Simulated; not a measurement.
# The cost of calculations on Na9

Na9 has 9 atoms, and is taken here with a charge of +1 and with spin multiplicity 1. A run at the CCSD(T)/def2-SVP level (135 basis functions) needed 91 s, on 4 threads of an Arm Neoverse V2, building on an earlier run. Every run below took under five minutes.

Neighbour distances: Na–Na 3.52 to 3.72 Å. Single points, run with an electronic-structure code. Settings: no search from other starts; started from an earlier run. Hardware for each run: 4 threads of an Arm Neoverse V2.

| Method | Basis | Energy (hartree) | Correlation energy (hartree) | HOMO–LUMO gap (eV) | Wall time | Notes |
| --- | --- | --- | --- | --- | --- | --- |
| PBE | def2-TZVP (288 functions) | −1459.53808 | – | 1.19 | 8.5 s | also forces |
| r²SCAN | def2-TZVP (288 functions) | −1460.27726 | – | 1.28 | 19 s |  |
| HF | def2-TZVP (288 functions) | −1456.59272 | – | 4.31 | 9.0 s |  |
| CAM-B3LYP | def2-TZVP (288 functions) | −1460.44660 | – | 3.33 | 16 s |  |
| PBE0 | def2-TZVP (288 functions) | −1459.65892 | – | 2.01 | 15 s |  |
| ωB97M-V | def2-TZVP (288 functions) | −1460.40067 | – | 4.15 | 42 s |  |
| MP2 | def2-TZVP (288 functions) | −1458.20611 | −1.61328 | – | 17 s | 9 frozen orbitals |
| CCSD(T) | def2-SVP (135 functions) | −1456.22831 | −0.16347 | – | 91 s | 9 frozen orbitals |

No ratio to PBE/def2-TZVP is drawn for the higher levels, since the runs differ in settings.

The CCSD(T)/def2-SVP run was launched with `dft run in.yaml --threads 4 --pin off --events-out ev --progress --plain --max-ram 4787MiB`.

Each time is the wall time of a single run on a host shared with other jobs, which makes it rough. The program was a development build of December 2026, and later builds may differ in speed. Results belong to these settings; their convergence is not shown here.
